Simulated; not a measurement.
# The cost of calculations on NbSiH3

NbSiH3 has 5 atoms, and is taken here with a charge of +1 and with spin multiplicity 2. A run at the CCSDT(Q)/def2-SVP level (64 basis functions) finished in 19 min, on 1 thread of an Arm Neoverse V1.

Neighbour distances: Nb–Si 2.31 Å, Nb–H 1.87 Å, Si–H 1.50 to 1.68 Å. Single points, computed with an electronic-structure code. Settings: def2-SVP (64 functions); core potential. Each one ran with 1 thread of an Arm Neoverse V1.

| Method | Energy (hartree) | Correlation energy (hartree) | Wall time | Notes |
| --- | --- | --- | --- | --- |
| LDA | −346.42913 | – | 26 s | unrestricted |
| PBE | −347.61921 | – | 54 s | unrestricted |
| r²SCAN | −347.75847 | – | 2.2 min | unrestricted; also forces |
| HF | −346.61300 | – | 11 s | unrestricted |
| B3LYP | −347.80013 | – | 56 s | unrestricted |
| HSE06 | −347.61638 | – | 36 s | unrestricted |
| PBE0 | −347.62410 | – | 37 s | unrestricted; also forces |
| B2PLYP | −347.44704 | – | 73 s | 9 frozen orbitals; unrestricted |
| RPA@PBE | −346.94596 | −0.36764 | 70 s | 9 frozen orbitals; unrestricted |
| SC-NEVPT2(9,9) | −346.76937 | – | 54 s | frozen core; restricted open-shell |
| CCSD(T) | −346.81112 | −0.22121 | 2.7 min | 9 frozen orbitals; restricted open-shell; also forces |
| CCSDT(Q) | −346.81390 | −0.22400 | 19 min | 9 frozen orbitals; restricted open-shell |

No ratio to PBE is drawn for the higher levels, because of different settings or searches for a lower state. ⟨S²⟩ of the unrestricted determinant reaches 1.80, against 0.75 for a pure spin state. CCSDT(Q) lies 2.78 millihartree below CCSD(T).

The CCSDT(Q) run was launched with `dft run in.yaml --threads 1 --pin off --events-out ev --progress --plain --max-ram 2393MiB`.

Each time is the wall time of a single run on a shared host, where other jobs can slow it. The times of the program are those of a development build of December 2026. Unless noted, its times include a search for a lower state from other starts. Results belong to these settings; their convergence is not shown here.
